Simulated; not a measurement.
C3H7BGeN2 at 2 levels of theory: results, times and hardware

C3H7BGeN2 (SMILES Bc1n[nH]c[c]1[GeH3]) has 14 atoms, and is taken here as neutral and with spin multiplicity 1. A run at the r²SCAN-D4/def2-SVP level (151 basis functions) took 3.9 s, on 2 threads of an Arm Neoverse V1.

Neighbour distances include: Ge–C 1.93 Å, N–N 1.32 Å, C–N 1.33 to 1.35 Å, C–C 1.37 to 1.43 Å. Single points, run with an electronic-structure code. Each one ran with 2 threads of an Arm Neoverse V1.

Method     Basis                     Energy (hartree)  HOMO–LUMO gap (eV)  Wall time  Notes
r²SCAN-D4  def2-SVP (151 functions)  −2329.24105       4.29                3.9 s      no search from other starts
HF         STO-3G (55 functions)     −2299.88272       –                   0.44 s

No cost ratio is given, since the runs differ in settings.

The r²SCAN-D4/def2-SVP run was launched with:
    dft run input.yaml --threads 2 --pin off --max-ram 5220MiB --events-out events.jsonl --progress --plain --runs-dir runs

Each time is the wall time of a single run on a host shared with other jobs, which makes it rough. The program was a development build of December 2026, and later builds may differ in speed. Unless noted, its times include a search for a lower state from other starts. The results hold for the settings shown, and need not be converged.
